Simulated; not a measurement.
# What PBE and r²SCAN cost for CuAl5

The system is a crystal of composition CuAl5. A run at the r²SCAN level (6 atoms, 14×14×4 k mesh) needed 2.0 min, on 1 thread of an Arm Neoverse V2. Every run below took under five minutes.

Cell: 6 atoms, space group P4/mmm, edges of 2.829, 2.829 and 11.662 Å, angles of 90°, 15.55 Å³ per atom. Single points with forces, stress, bands on a path, DOS, Bader charges, populations and fields on a grid, computed with an electronic-structure code. Settings: a 14×14×4 k mesh; no spin polarisation. Hardware for each run: 1 thread of an Arm Neoverse V2.

| Method | Basis | Gap (eV) | Pressure (GPa) | Largest force (eV/Å) | Wall time |
| --- | --- | --- | --- | --- | --- |
| PBE | PAW, 420 eV | none | 0.0 | 0.001 | 69 s |
| PBEsol | PAW, 420 eV | none | −2.3 | 0.139 | 73 s |
| r²SCAN | PAW, 500 eV | none | −3.2 | 0.064 | 2.0 min |

No ratio to PBE is drawn for r²SCAN, since the runs differ in settings.

The r²SCAN run was launched with `dft run input.yaml --threads 1 --pin off --max-ram 2560MiB --backend cpu --events-out ev --progress --plain --runs-dir out`.

Times are wall-clock times, each measured once on a host shared with other jobs, which makes it rough. The times of the program are those of a development build of December 2026. Results belong to these settings; their convergence is not shown here.
